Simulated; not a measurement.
# The cost of calculations on C2H5NO2Si

C2H5NO2Si (SMILES CO[SiH](O)C#N) has 11 atoms, and is taken here as neutral and with spin multiplicity 3, which need not be its ground state. A run at the PBE0/def2-SVPD level (170 basis functions) needed 60 s, on 2 threads of an AMD EPYC 7R43 (Zen 3). Every run below took under five minutes.

Neighbour distances include: Si–O 1.64 Å, Si–C 1.87 Å, C–O 1.42 Å, C–N 1.17 Å. Single point, run with an electronic-structure code. Settings: def2-SVPD (170 functions); unrestricted. PBE0 took 60 s on 2 threads of an AMD EPYC 7R43 (Zen 3). Result: energy −573.03797 hartree.

Another geometry was used too. Neighbour distances include: Si–O 1.61 to 1.62 Å, Si–C 1.88 Å, C–O 1.40 Å, C–N 1.15 Å. Single point, run with an electronic-structure code. Settings: def2-SVP (113 functions); unrestricted; no search from other starts. r²SCAN-D4 took 15 s on 2 threads of an AMD EPYC 7R43 (Zen 3). Result: energy −573.26480 hartree.

The PBE0/def2-SVPD run was launched with `dft run input.yaml --threads 2 --pin off --max-ram 4350MiB --events-out events.jsonl --progress --plain --runs-dir runs`.

Each time is the wall time of a single run on a shared host, where other jobs can slow it. The times of the program are those of a development build of December 2026. Unless noted, its times include a search for a lower state from other starts. Results belong to these settings; their convergence is not shown here.
